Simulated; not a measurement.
# The cost of calculations on CH9GeNSi3

CH9GeNSi3 (SMILES N#C[SiH]([SiH3])[SiH2][GeH3]) has 15 atoms, and is taken here as neutral and with spin multiplicity 1. A run at the CCSD(T)/def2-SVP level (159 basis functions) needed 2.4 min, on 2 threads of an Intel Xeon at 2.5 GHz (Skylake/Cascade Lake).

Neighbour distances include: Ge–Si 2.38 Å, Si–Si 2.35 Å, Si–C 1.86 Å, C–N 1.17 Å. Single points, computed with an electronic-structure code. Hardware for each run: 2 threads of an Intel Xeon at 2.5 GHz (Skylake/Cascade Lake).
- MP2 (def2-TZVPP, 362 functions; 26 frozen orbitals): 80 s; energy −3040.76001 hartree, correlation energy −0.97356 hartree
- CCSD(T) (def2-SVP, 159 functions; 26 frozen orbitals): 2.4 min; energy −3040.02109 hartree, correlation energy −0.91590 hartree

No ratio is drawn from the two times, since the runs differ in settings.

Another geometry was used too. Neighbour distances include: Ge–Si 2.34 Å, Si–Si 2.33 to 2.34 Å, Si–C 1.87 Å, C–N 1.15 Å. Single point, computed with an electronic-structure code. Settings: def2-SVP (159 functions); no search from other starts. r²SCAN-D4 took 11 s on 2 threads of an Intel Xeon at 2.5 GHz (Skylake/Cascade Lake). Result: energy −3042.98362 hartree, HOMO–LUMO gap 6.13 eV.

The CCSD(T)/def2-SVP run was launched with `dft run input.yaml --threads 2 --pin off --max-ram 5220MiB --events-out events.jsonl --progress --plain --runs-dir runs`.

Each time is the wall time of a single run on a host shared with other jobs, which makes it rough. The times of the program are those of a development build of December 2026. Unless noted, its times include a search for a lower state from other starts. Results belong to these settings; their convergence is not shown here.
